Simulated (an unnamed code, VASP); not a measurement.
# What PBE and HSE06 cost for KTlSe2

The system is a crystal of composition KTlSe2. A run at the HSE06 level (8 atoms, 4×4×4 k mesh) finished in 7.9 min in the unnamed code, on 4 threads of an Arm Neoverse N1.

Cell: 8 atoms, space group I4/mcm, edges of 6.774 Å, angles of 106.1°, 106.1° and 116.4°, 29.57 Å³ per atom. Single points with forces and stress, computed with the unnamed code. Settings: no spin polarisation.

| Method | Basis | k mesh | Gap (eV) | Pressure (GPa) | Largest force (eV/Å) | Wall time | Hardware | Notes |
| --- | --- | --- | --- | --- | --- | --- | --- | --- |
| PBE | PAW, 420 eV | 6×6×6 | 1.14 | 1.4 | 0.194 | 21 s | 4 threads, Arm Neoverse N1 | also bands on a path |
| r²SCAN | PAW, 500 eV | 4×4×4 | 1.39 | 0.0 | 0.001 | 12 s | 2 threads, Arm Neoverse V2 |  |
| HSE06 | PAW, 420 eV | 4×4×4 | 1.92 | −0.2 | 0.212 | 7.9 min | 4 threads, Arm Neoverse N1 | also bands on a path |
| PBE0 | PAW, 420 eV | 4×4×4 | 2.56 | −0.4 | 0.233 | 8.5 min | 4 threads, Arm Neoverse N1 | also bands on a path |

No ratio to PBE is drawn for r²SCAN, HSE06 or PBE0, since the runs differ in hardware or settings.

Starting cell: 8 atoms, space group I4/mcm, edges of 6.676 Å, angles of 106.2°, 106.2° and 116.3°, 28.33 Å³ per atom. Relaxation of cell and atoms, run with VASP 6.6.1. Settings: plane waves to 550 eV with PAW (K_sv, Se, Tl_d); a 4×4×4 k mesh; no spin polarisation; r²SCAN+rVV10 with 1 MPI rank on an Intel Xeon (Emerald Rapids). Result: relaxed volume 28.54 Å³/atom, gap 1.30 eV.

The HSE06 run was launched with `dft run input.yaml --threads 4 --pin off --max-ram 5529MiB --backend cpu --events-out ev --progress --plain --runs-dir out`.

Times are wall-clock times, each measured once on a shared host, where other jobs can slow it. The times of the unnamed code are those of a development build of December 2026. Gaps are read on the k mesh, which can miss the band edges. The results hold for the settings shown, and need not be converged.
